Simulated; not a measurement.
# What HF and r²SCAN cost for CH6FInOSi

CH6FInOSi (SMILES C[SiH2][O][InH][F]) has 11 atoms, and is taken here as neutral and with spin multiplicity 1. A run at the r²SCAN-D4/def2-SVP level (116 basis functions) finished in 1.1 s, on 2 threads of an Intel Xeon 6975P-C (Granite Rapids). Every run below took under ten seconds.

Neighbour distances include: In–F 1.95 Å, In–O 1.95 Å, Si–O 1.62 Å, Si–C 1.91 Å. Single points, run with an electronic-structure code. Hardware for each run: 2 threads of an Intel Xeon 6975P-C (Granite Rapids).

| Method | Basis | Energy (hartree) | HOMO–LUMO gap (eV) | Wall time | Notes |
| --- | --- | --- | --- | --- | --- |
| r²SCAN-D4 | def2-SVP (116 functions) | −696.15599 | 4.91 | 1.1 s | no search from other starts; core potential |
| HF | STO-3G (57 functions) | −6181.31410 | – | 0.40 s |  |

No ratio is drawn from the two times, since the runs differ in settings.

The r²SCAN-D4/def2-SVP run was launched with `dft run input.yaml --threads 2 --pin off --max-ram 4350MiB --events-out events.jsonl --progress --plain --runs-dir runs`.

Times are wall-clock times, each measured once on a shared host, where other jobs can slow it. The program was a development build of December 2026, and later builds may differ in speed. Unless noted, its times include a search for a lower state from other starts. The results hold for the settings shown, and need not be converged.
